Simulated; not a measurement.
# Timings for Si32C31Sb: PBEsol and HSE06

The system is a supercell of composition Si32C31Sb with a charge of −1 per cell. A run at the HSE06 level (64 atoms, 1×1×1 shifted k mesh) took 99 s, on 7 threads of an Arm Neoverse V2.

Cell: 64 atoms, edges of 8.714 Å, angles of 90°, 10.34 Å³ per atom. Single point with forces, populations and analysis of states, computed with an electronic-structure code. Settings: plane waves to 420 eV with PAW; a 1×1×1 shifted k mesh; no spin polarisation; symmetry off. HSE06 took 99 s on 7 threads of an Arm Neoverse V2. Result: largest force 0.224 eV/Å.

At one k point in this cell, the results of HSE06 may be off.

Starting cell: 64 atoms, edges of 8.714 Å, angles of 90°, 10.34 Å³ per atom. Its atoms' positions may differ from those above. Relaxation of the atoms, run with an electronic-structure code. Further output: populations. Settings: plane waves to 420 eV with PAW; a 1×1×1 shifted k mesh; no spin polarisation; symmetry off. PBEsol took 25 s on 7 threads of an Arm Neoverse V2. Result: gap 0.55 eV.

The HSE06 run was launched with `dft run in.yaml --threads 7 --pin off --max-ram 13300MiB --runs-dir r --events-out ev --progress --plain`.

Each time is the wall time of a single run on a shared host, where other jobs can slow it. The program was a development build of December 2026, and later builds may differ in speed. Gaps lie between the cell's highest filled and lowest empty level on the k mesh. The 1×1×1 mesh is coarse, and a denser one would cost more. Results belong to these settings; their convergence is not shown here.
